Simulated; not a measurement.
# What HF and r²SCAN cost for LiAlGeSiH2

LiAlGeSiH2 has 6 atoms, and is taken here as neutral and with spin multiplicity 1. A run at the r²SCAN-D4/def2-SVP level (87 basis functions) needed 2.0 s, on 2 threads of an Arm Neoverse V1. Every run below took under ten seconds.

Neighbour distances: Ge–Si 2.37 Å, Al–Si 2.41 Å, Li–Al 2.54 Å, Li–H 1.57 Å. No bond of normal length joins LiAlGeSiH and H, which come within 2.18 Å. Single points, run with an electronic-structure code. Each one ran with 2 threads of an Arm Neoverse V1.

| Method | Basis | Energy (hartree) | Wall time | Notes |
| --- | --- | --- | --- | --- |
| r²SCAN-D4 | def2-SVP (87 functions) | −2617.03075 | 2.0 s | no search from other starts |
| HF | STO-3G (43 functions) | −2584.66689 | 0.50 s |  |

No ratio is drawn from the two times, since the runs differ in settings.

The r²SCAN-D4/def2-SVP run was launched with `dft run input.yaml --threads 2 --pin off --max-ram 4350MiB --events-out events.jsonl --progress --plain --runs-dir runs`.

Times are wall-clock times, each measured once on a host shared with other jobs, which makes it rough. The program was a development build of December 2026, and later builds may differ in speed. Unless noted, its times include a search for a lower state from other starts. The results hold for the settings shown, and need not be converged.
